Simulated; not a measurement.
# What PBE and RPA@PBE cost for LiAl2

LiAl2 has 3 atoms, and is taken here with a charge of −1 and with spin multiplicity 3, which need not be its ground state. A run at the RPA@PBE/def2-TZVPD level (103 basis functions) took 1.9 s, on 2 threads of an Arm Neoverse V2, building on an earlier run. Every run below took under ten seconds.

Neighbour distances: Al–Al 2.53 Å, Li–Al 2.76 Å. Single points, computed with an electronic-structure code. Settings: def2-TZVPD (103 functions); unrestricted; started from an earlier run. Each run used 2 threads of an Arm Neoverse V2.

| Method | Energy (hartree) | Correlation energy (hartree) | Wall time | Notes |
| --- | --- | --- | --- | --- |
| BLYP-D4 | −492.38156 | – | 1.8 s | no search from other starts |
| PBE-D4 | −492.08893 | – | 1.8 s | no search from other starts |
| r²SCAN-D4 | −492.31201 | – | 9.5 s | no search from other starts |
| HF | −491.26166 | – | 1.0 s | no search from other starts |
| HSE06-D4 | −492.11706 | – | 2.7 s | no search from other starts |
| LC-ωPBE | −492.15593 | – | 7.5 s | no search from other starts |
| PBE0-D4 | −492.12908 | – | 5.5 s |  |
| PBE-QIDH | −491.93781 | – | 4.1 s | 10 frozen orbitals; no search from other starts |
| MP2 | −491.42076 | −0.15910 | 0.65 s | 10 frozen orbitals; no search from other starts |
| RPA@PBE | −491.59760 | −0.36853 | 1.9 s | 10 frozen orbitals; no search from other starts |

No ratio to PBE-D4 is drawn for the higher levels, because of different settings or a start from an earlier run. The highest filled level lies above zero in at least one run, where the extra charge is then held only by the finite basis. ⟨S²⟩ of the unrestricted determinant reaches 2.75, against 2.00 for a pure spin state.

The RPA@PBE run was launched with `dft run in.yaml --threads 2 --pin off --events-out ev --progress --plain --max-ram 4352MiB`.

Times are wall-clock times, each measured once on a host shared with other jobs, which makes it rough. The times of the program are those of a development build of December 2026. Unless noted, its times include a search for a lower state from other starts. Results belong to these settings; their convergence is not shown here.
